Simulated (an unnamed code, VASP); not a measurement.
# What HSE06 cost for Al7Si14P7

The system is an interface cell of composition Al7Si14P7. A run at the HSE06 level (28 atoms, 4×3×1 k mesh) finished in 16 s in the unnamed code, on one NVIDIA GB300 GPU and 8 threads of an Arm Neoverse V2.

Cell: 28 atoms, edges of 3.842, 5.433 and 27.086 Å, angles of 90°. Single point with forces, populations and analysis of states, computed with the unnamed code. Settings: plane waves to 420 eV with PAW; a 4×3×1 k mesh; no spin polarisation. HSE06 took 16 s on one NVIDIA GB300 GPU and 8 threads of an Arm Neoverse V2. Result: gap 1.27 eV, largest force 0.034 eV/Å.

The cell is the same as above. Single point with forces and stress, computed with VASP 6.6.1. Settings: plane waves to 400 eV with PAW (Al, P, Si); a 6×4×1 k mesh; no spin polarisation; PBEsol. Result: gap 0.56 eV, largest force 0.007 eV/Å.

The HSE06 run was launched with `dft run in.yaml --threads 8 --pin off --max-ram 118750MiB --runs-dir r --events-out ev --progress --plain --backend cuda --devices 0,`.

Times are wall-clock times, each measured once on a shared host, where other jobs can slow it. Other jobs may have used the GPU too. The unnamed code was a development build of December 2026, and later builds may differ in speed. Gaps lie between the cell's highest filled and lowest empty level on the k mesh. Results belong to these settings; their convergence is not shown here.
